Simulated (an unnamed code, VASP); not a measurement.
# How long does HSE06 take for H?

The system is a crystal of composition H. A run at the HSE06 level (2 atoms, 1×1×1 k mesh) finished in 2.8 s in the unnamed code, on one NVIDIA GB300 GPU and 8 threads of an Arm Neoverse V2.

Cell: 2 atoms, space group Pmmm, edges of 11.000, 11.500 and 12.000 Å, angles of 90°, 759.00 Å³ per atom. Single points with forces and populations, run with the unnamed code. Settings: a 1×1×1 k mesh; no spin polarisation. Each one ran with one NVIDIA GB300 GPU and 8 threads of an Arm Neoverse V2.

| Method | Basis | Gap (eV) | Largest force (eV/Å) | Wall time | Notes |
| --- | --- | --- | --- | --- | --- |
| PBEsol | PAW, 420 eV | 10.01 | 0.000 | 1.5 s | also stress |
| r²SCAN | PAW, 500 eV | 10.84 | 0.588 | 1.8 s |  |
| HSE06 | PAW, 420 eV | 11.37 | 0.472 | 2.8 s |  |

No ratio to PBEsol is drawn for r²SCAN or HSE06, since the runs differ in settings. The gap is 1.36 eV wider with HSE06 than with PBEsol.

The cell is the same as above. Single points with forces and stress, computed with VASP 6.6.1. Settings: plane waves to 520 eV with PAW (H); a 1×1×1 k mesh; no spin polarisation.

| Method | Largest force (eV/Å) | Notes |
| --- | --- | --- |
| PBE | 0.281 |  |
| r²SCAN | 0.582 |  |
| HSE06 | 0.475 | also fields on a grid |

Starting cell: 2 atoms, space group Pmmm, edges of 9.000, 9.200 and 9.800 Å, angles of 90°, 405.72 Å³ per atom. Relaxations of the atoms, run with the unnamed code. Settings: a 1×1×1 k mesh; no spin polarisation.

| Method | Basis | Gap (eV) | Wall time | Hardware | Notes |
| --- | --- | --- | --- | --- | --- |
| LDA | PAW, 420 eV | 9.95 | 0.76 s | 4 threads, Arm Neoverse V1 |  |
| r²SCAN | PAW, 500 eV | 11.04 | 12 s | 4 threads, Arm Neoverse V2 | also fields on a grid |

No ratio is drawn from the two times, since the runs differ in hardware and settings.

The r²SCAN (unnamed code, relaxation) run was launched with `dft run input.yaml --threads 4 --pin off --max-ram 10240MiB --backend cpu --events-out ev --progress --plain --runs-dir out`.

Times are wall-clock times, each measured once on a host shared with other jobs, which makes it rough. Other jobs may have used the GPU too. The times of the unnamed code are those of a development build of December 2026. Gaps are read on the k mesh, which can miss the band edges. The results hold for the settings shown, and need not be converged.
